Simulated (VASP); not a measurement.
A run of VASP 6.6.1 is set up as follows.

INCAR

```
  PREC = Accurate
  ENCUT = 600
  EDIFF = 1E-8
  ISMEAR = 0
  SIGMA = 0.01
  LREAL = F
  LASPH = T
  NELM = 80
  ALGO = Normal
  ISIF = 3
  LWAVE = F
  LCHARG = T
  GGA = PS
  IBRION = 6
  NFREE = 2
  POTIM = 0.015
  NSW = 1
```

Contents of KPOINTS:

```
regular mesh
0
Gamma
  10 10 10
```

File POSCAR:

```
BAs
1.0
    0.0000000000      2.3839379017      2.3839379017
    2.3839379017      0.0000000000      2.3839379017
    2.3839379017      2.3839379017      0.0000000000
B As
1 1
Direct
    0.0000000000      0.0000000000      0.0000000000
    0.2500000000      0.2500000000      0.2500000000
```

Potentials or basis: VASP PAW PBE potentials, recommended.

Command:

```sh
$ cat potpaw_PBE.64/B/POTCAR potpaw_PBE.64/As/POTCAR > POTCAR
$ mpirun -np 1 vasp_std > vasp.out
```

(1) Estimate the elastic constants C11, C12, C44.

(2) Estimate the Voigt bulk modulus.

Answers

(1) 281, 76, 150 GPa.

(2) 144 GPa.

On the elastic constants: the cell is under a pressure of 0.87 GPa, the mean of the first three numbers on the first "in kB" line of OUTCAR. By the convention of its IBRION = 6 tables, VASP leaves the pressure out of the nine constants of the upper-left block (C11, C12, …, C33). The slopes of stress against strain, which give the moduli and decide stability, include it. So 0.87 GPa was added to those nine, and the others, such as C44, are unchanged. That makes C11 281 GPa in place of 280.

Caveat: the potentials were made for another functional, which shifts forces and pressure.

The PBEsol elastic-constant run behind this (2 atoms in its input) needed 7.9 min of wall time on one MPI rank of Intel Xeon Platinum 8488C (Sapphire Rapids). The host was shared with other jobs, which can slow a run.
